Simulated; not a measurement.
# Timings for CH6ClFGeOSi: BLYP, CCSD(T) and more

CH6ClFGeOSi (SMILES CO[Si](F)(Cl)[GeH3]) has 12 atoms, and is taken here as neutral and with spin multiplicity 1. A run at the CCSD(T)/def2-SVP level (140 basis functions) took 7.0 s, on 4 threads of an AMD EPYC 9R45 (Zen 5). Every run below took under ten seconds.

Neighbour distances include: Ge–Si 2.37 Å, Si–Cl 2.04 Å, Si–F 1.60 Å, Si–O 1.62 Å. Single points, run with an electronic-structure code. Each one ran with 4 threads of an AMD EPYC 9R45 (Zen 5).

| Method | Basis | Energy (hartree) | Correlation energy (hartree) | HOMO–LUMO gap (eV) | Dipole (D) | Wall time | Notes |
| --- | --- | --- | --- | --- | --- | --- | --- |
| BLYP-D4 | def2-TZVPP (309 functions) | −3043.78108 | – | 6.29 | – | 1.2 s |  |
| revPBE-D4 | def2-TZVPP (309 functions) | −3043.40167 | – | 6.29 | – | 1.2 s |  |
| B97M-V | def2-TZVPP (309 functions) | −3043.12388 | – | 6.80 | – | 4.7 s |  |
| r²SCAN-D4 | def2-TZVPP (309 functions) | −3043.59646 | – | 6.80 | 2.24 | 2.5 s | also forces |
| HSE06-D4 | def2-TZVPP (309 functions) | −3042.98255 | – | 7.59 | – | 2.4 s |  |
| LC-ωPBE | def2-TZVPP (309 functions) | −3043.14974 | – | 13.15 | – | 1.6 s |  |
| PBE0-D4 | def2-TZVPP (309 functions) | −3043.00690 | – | 8.36 | – | 2.4 s |  |
| B2PLYP | def2-TZVPP (309 functions) | −3043.00143 | – | – | – | 3.6 s | 22 frozen orbitals |
| MP2 | def2-TZVPP (309 functions) | −3040.97193 | −1.22321 | – | – | 2.6 s | 22 frozen orbitals |
| RPA@PBE | def2-TZVPP (309 functions) | −3041.61145 | −1.95628 | – | – | 3.1 s | 22 frozen orbitals |
| CCSD(T) | def2-SVP (140 functions) | −3039.98025 | −1.03760 | – | – | 7.0 s | 22 frozen orbitals |

With matching settings and hardware, B2PLYP/def2-TZVPP took about 3.0 times as long as BLYP-D4/def2-TZVPP, MP2/def2-TZVPP about 2.2 times and RPA@PBE/def2-TZVPP about 2.6 times. No ratio to BLYP-D4/def2-TZVPP is drawn for r²SCAN-D4/def2-TZVPP or CCSD(T)/def2-SVP, since the runs differ in settings.

The CCSD(T)/def2-SVP run was launched with `dft run in.yaml --threads 4 --pin off --events-out ev --progress --plain --max-ram 11315MiB`.

Each time is the wall time of a single run on a host shared with other jobs, which makes it rough. The program was a development build of December 2026, and later builds may differ in speed. Unless noted, its times include a search for a lower state from other starts. Results belong to these settings; their convergence is not shown here.
